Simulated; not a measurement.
# C24H14 at 2 levels of theory: results, times and hardware

C24H14 has 38 atoms, and is taken here with a charge of +1 and with spin multiplicity 2. A run at the PBE0-D4/def2-TZVP level (828 basis functions) needed 18 s, on one NVIDIA H100 GPU and 2 threads of an AMD EPYC 7R13 (Zen 3). Every run below took under a minute.

Neighbour distances: C–C 1.22 to 1.43 Å, C–H 1.07 to 1.09 Å. Single points, computed with an electronic-structure code. Settings: def2-TZVP (828 functions); unrestricted; no search from other starts; density fitting. Each one ran with one NVIDIA H100 GPU and 2 threads of an AMD EPYC 7R13 (Zen 3).
- PBE-D4 (started from an earlier run): 9.0 s; energy −921.73703 hartree
- PBE0-D4: 18 s; energy −921.77786 hartree

No ratio is drawn from the two times, since the runs differ in settings.

The PBE0-D4 run was launched with `dft run in.yaml --threads 2 --pin off --events-out ev --progress --plain --max-ram 32768MiB --backend cuda --devices 0, --max-vram 18GiB`.

Times are wall-clock times, each measured once on a shared host, where other jobs can slow it. Other jobs may have used the GPU too. The program was a development build of December 2026, and later builds may differ in speed. The results hold for the settings shown, and need not be converged.
